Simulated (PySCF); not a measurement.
# SmNH3Cl3 at 2 levels of theory: results, times and hardware

SmNH3Cl3 has 8 atoms, and is taken here with a charge of −1 and with spin multiplicity 1. A run at the TPSSh level (114 basis functions) finished in 12 s in PySCF, on 2 threads of an Arm Neoverse V1, building on an earlier run. Every run below took under a minute.

Neighbour distances: Sm–Cl 2.75 Å, Sm–N 2.70 Å, N–H 1.02 Å. Single points with forces, run with PySCF 2.14.0. Settings: Sm lcecp-0-SVP with ECP52, Cl def2-SVP, N def2-SVP, H def2-SVP (114 functions); density fitting; 6 f electrons in the core, outside the multiplicity; started from an earlier run. Each one ran with 2 threads of an Arm Neoverse V1.

| Method | Energy (hartree) | HOMO–LUMO gap (eV) | Wall time |
| --- | --- | --- | --- |
| M06-L | −1465.90987 | 4.87 | 12 s |
| TPSSh | −1465.94149 | 5.08 | 12 s |

No cost ratio is given, because of a start from an earlier run.

The TPSSh run was launched with `OMP_NUM_THREADS=2 python run.py`.

Each time is the wall time of a single run on a shared host, where other jobs can slow it. The results hold for the settings shown, and need not be converged.
